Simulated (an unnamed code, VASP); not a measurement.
What r²SCAN cost for BeCrFe2

The system is a crystal of composition BeCrFe2. A relaxation of cell and atoms at the r²SCAN level (4 atoms, 14×14×14 k mesh) finished in 69 s in the unnamed code, on 1 thread of an Arm Neoverse V1.

Starting cell: 4 atoms, space group Fm-3m, edges of 3.830 Å, angles of 60°, 9.93 Å³ per atom. Relaxation of cell and atoms, computed with the unnamed code. Settings: plane waves to 500 eV with PAW; a 14×14×14 k mesh; no spin polarisation. r²SCAN took 69 s on 1 thread of an Arm Neoverse V1. Result: relaxed volume 9.68 Å³/atom, no gap.

The starting cell is the same as at the start above. Relaxation of cell and atoms, computed with VASP 6.6.1. Settings: plane waves to 600 eV with PAW (Be, Cr_pv, Fe); a 14×14×14 k mesh; no spin polarisation; PBE. Result: relaxed volume 9.91 Å³/atom, no gap.

A busy host probably lengthened the run of PBE.

The r²SCAN run was launched with:
    dft run input.yaml --threads 1 --pin off --max-ram 2560MiB --backend cpu --events-out ev --progress --plain --runs-dir out

Each time is the wall time of a single run on a host shared with other jobs, which makes it rough. The unnamed code was a development build of December 2026, and later builds may differ in speed. Results belong to these settings; their convergence is not shown here.
